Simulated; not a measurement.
# How long does CCSD(T) take for GeSi3H9Cl?

GeSi3H9Cl (SMILES Cl[SiH2][SiH2][SiH2][GeH3]) has 14 atoms, and is taken here as neutral and with spin multiplicity 1. A run at the CCSD(T)/def2-SVP level (149 basis functions) needed 62 s, on 2 threads of an Intel Xeon at 2.5 GHz (Skylake/Cascade Lake). Every run below took under five minutes.

Neighbour distances include: Ge–Si 2.40 Å, Si–Cl 2.10 Å, Si–Si 2.35 Å, Ge–H 1.55 Å. Single points, computed with an electronic-structure code. Hardware for each run: 2 threads of an Intel Xeon at 2.5 GHz (Skylake/Cascade Lake).
- MP2 (def2-TZVPP, 342 functions; 29 frozen orbitals): 44 s; energy −3407.82323 hartree, correlation energy −0.82982 hartree
- CCSD(T) (def2-SVP, 149 functions; 29 frozen orbitals): 62 s; energy −3407.03330 hartree, correlation energy −0.77039 hartree

No ratio is drawn from the two times, since the runs differ in settings.

Another geometry was used too. Neighbour distances include: Ge–Si 2.34 Å, Si–Cl 2.03 Å, Si–Si 2.32 to 2.33 Å, Ge–H 1.50 Å. Single point, computed with an electronic-structure code. Settings: def2-SVP (149 functions); no search from other starts. r²SCAN-D4 took 7.5 s on 2 threads of an Intel Xeon at 2.5 GHz (Skylake/Cascade Lake). Result: energy −3410.33428 hartree, HOMO–LUMO gap 6.01 eV.

The CCSD(T)/def2-SVP run was launched with `dft run input.yaml --threads 2 --pin off --max-ram 5220MiB --events-out events.jsonl --progress --plain --runs-dir runs`.

Times are wall-clock times, each measured once on a host shared with other jobs, which makes it rough. The times of the program are those of a development build of December 2026. Unless noted, its times include a search for a lower state from other starts. The results hold for the settings shown, and need not be converged.
